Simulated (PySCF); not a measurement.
# C5H10ClN: results and run times by method

C5H10ClN (SMILES CC(N)CC=CCl) has 17 atoms, and is taken here as neutral and with spin multiplicity 1. An NMR calculation at the PBE0/pcSseg-1 level (176 basis functions) finished in 41 s in PySCF, on 1 thread of an Intel Xeon Platinum 8488C (Sapphire Rapids).

Neighbour distances include: C–Cl 1.72 Å, C–N 1.45 Å, C–C 1.32 to 1.54 Å, N–H 1.01 to 1.02 Å. NMR calculations, computed with PySCF 2.14.0 (with in-house routines). Settings: density fitting.
- KT3 (MINI, 49 functions): 5.3 s on 1 thread of an Arm Neoverse V1; mean C shielding 155.1 ppm, mean H shielding 28.53 ppm, HOMO–LUMO gap 3.55 eV
- OPBE (pcSseg-1, 176 functions): 70 s on 1 thread of an Intel Xeon at 2.7 GHz; mean C shielding 111.1 ppm, mean H shielding 29.33 ppm, HOMO–LUMO gap 4.54 eV
- PBE0 (pcSseg-1, 176 functions): 41 s on 1 thread of an Intel Xeon Platinum 8488C (Sapphire Rapids); mean C shielding 106.8 ppm, mean H shielding 29.39 ppm, HOMO–LUMO gap 6.93 eV

No ratio to KT3/MINI is drawn for PBE0/pcSseg-1, since the runs differ in hardware and settings.

Each time is the wall time of a single run on a host shared with other jobs, which makes it rough. The results hold for the settings shown, and need not be converged.
